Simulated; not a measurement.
# Timings for C2H8NO2Si: PBE, CCSD(T) and more

C2H8NO2Si has 14 atoms, and is taken here as neutral and with spin multiplicity 2. A run at the CCSD(T)/def2-TZVPP level (309 basis functions) took 68 s, on one NVIDIA H100 GPU and 1 thread of an AMD EPYC 7R13 (Zen 3). Every run below took under five minutes.

Neighbour distances include: Si–O 1.67 Å, Si–N 1.72 Å, C–O 1.40 Å, N–H 1.01 Å. Single points, computed with an electronic-structure code. Settings: unrestricted. Each run used one NVIDIA H100 GPU and 1 thread of an AMD EPYC 7R13 (Zen 3).

| Method | Basis | Energy (hartree) | Correlation energy (hartree) | Wall time | Notes |
| --- | --- | --- | --- | --- | --- |
| PBE | def2-TZVP (240 functions) | −575.41272 | – | 6.0 s |  |
| r²SCAN | def2-TZVP (240 functions) | −575.72340 | – | 6.5 s |  |
| B3LYP | def2-TZVP (240 functions) | −575.92837 | – | 7.0 s |  |
| PBE0 | def2-TZVP (240 functions) | −575.45514 | – | 9.0 s |  |
| ωB97M-V | def2-TZVP (240 functions) | −575.76478 | – | 15 s |  |
| B2PLYP | def2-TZVP (240 functions) | −575.55910 | – | 6.0 s | 10 frozen orbitals |
| MP2 | def2-QZVPP (595 functions) | −574.94319 | −1.21611 | 12 s | 10 frozen orbitals |
| CCSD(T) | def2-TZVPP (309 functions) | −574.92080 | −1.21787 | 68 s | 10 frozen orbitals |

No ratio to PBE/def2-TZVP is drawn for the higher levels, because of different settings or searches for a lower state.

The CCSD(T)/def2-TZVPP run was launched with `dft run in.yaml --threads 1 --pin off --events-out ev --progress --plain --max-ram 16896MiB --backend cuda --devices 0, --max-vram 18GiB`.

Each time is the wall time of a single run on a shared host, where other jobs can slow it. Other jobs may have used the GPU too. The program was a development build of December 2026, and later builds may differ in speed. Unless noted, its times include a search for a lower state from other starts. The results hold for the settings shown, and need not be converged.
